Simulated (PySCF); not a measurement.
# Timings for C4H12PSi: CAM-B3LYP and PBE0

C4H12PSi (SMILES C[Si](C)(C)C[PH-]) has 18 atoms, and is taken here with a charge of −1 and with spin multiplicity 1. An NMR calculation at the PBE0/pcSseg-1 level (176 basis functions) needed 23 s in PySCF, on 1 thread of an Arm Neoverse V1.

Neighbour distances: C–P 1.92 Å, Si–C 1.87 to 1.92 Å, P–H 1.45 Å, C–H 1.10 to 1.11 Å. NMR calculations, computed with PySCF 2.14.0 (with in-house routines). Settings: pcSseg-1 (176 functions); density fitting. Each one ran with 1 thread of an Arm Neoverse V1.
- CAM-B3LYP: 31 s; mean C shielding 181.8 ppm, mean H shielding 31.39 ppm, HOMO–LUMO gap 5.44 eV
- PBE0 (continuum solvent, methanol): 23 s; mean C shielding 186.4 ppm, mean H shielding 31.22 ppm, HOMO–LUMO gap 5.09 eV

No cost ratio is given, since the runs differ in settings.

Each time is the wall time of a single run on a host shared with other jobs, which makes it rough. Results belong to these settings; their convergence is not shown here.
